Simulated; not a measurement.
Timings for Li4WO5: PBEsol and r²SCAN

The system is a crystal of composition Li4WO5. A relaxation of cell and atoms at the r²SCAN+rVV10 level (10 atoms, 10×10×10 k mesh) needed 2.2 min, on 4 threads of an Intel Xeon at 2.7 GHz. Every run below took under five minutes.

Starting cell: 10 atoms, space group Immm, edges of 9.610 Å, angles of 162.4°, 157.3° and 28.8°, 10.33 Å³ per atom. Relaxation of cell and atoms, run with an electronic-structure code. Settings: plane waves to 500 eV with PAW; a 10×10×10 k mesh; no spin polarisation. r²SCAN+rVV10 took 2.2 min on 4 threads of an Intel Xeon at 2.7 GHz. Result: relaxed volume 10.17 Å³/atom, no gap.

Starting cell: 10 atoms, space group Immm, edges of 7.715 Å, angles of 158.2°, 149° and 38.2°, 8.78 Å³ per atom. Relaxation of cell and atoms, run with an electronic-structure code. Further output: fields on a grid. Settings: plane waves to 420 eV with PAW; an 8×8×8 k mesh; no spin polarisation. PBEsol took 3.4 min on 4 threads of an Intel Xeon at 2.7 GHz. Result: relaxed volume 10.33 Å³/atom, no gap.

The r²SCAN+rVV10 run was launched with:
    dft run input.yaml --threads 4 --pin off --max-ram 4608MiB --backend cpu --events-out ev --progress --plain --runs-dir out

Times are wall-clock times, each measured once on a host shared with other jobs, which makes it rough. The program was a development build of December 2026, and later builds may differ in speed. Results belong to these settings; their convergence is not shown here.
